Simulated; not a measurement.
# In5As4 at 2 levels of theory: results, times and hardware

In5As4 has 9 atoms, and is taken here with a charge of +1 and with spin multiplicity 1. A run at the PBE0-D4/def2-SVP level (258 basis functions) took 26 s, on 4 threads of an Arm Neoverse V1, building on an earlier run. Every run below took under a minute.

Neighbour distances: In–In 3.14 to 3.38 Å, In–As 2.68 to 3.01 Å, As–As 2.33 to 2.59 Å. Single points, computed with an electronic-structure code. Settings: def2-SVP (258 functions); no search from other starts; core potential; started from an earlier run. Each one ran with 4 threads of an Arm Neoverse V1.

| Method | Energy (hartree) | HOMO–LUMO gap (eV) | Wall time |
| --- | --- | --- | --- |
| PBE-D4 | −9891.92242 | 0.94 | 10 s |
| PBE0-D4 | −9892.13282 | 2.03 | 26 s |

No cost ratio is given, because of a start from an earlier run.

The PBE0-D4 run was launched with `dft run in.yaml --threads 4 --pin off --events-out ev --progress --plain --max-ram 6963MiB`.

Times are wall-clock times, each measured once on a shared host, where other jobs can slow it. The times of the program are those of a development build of December 2026. Results belong to these settings; their convergence is not shown here.
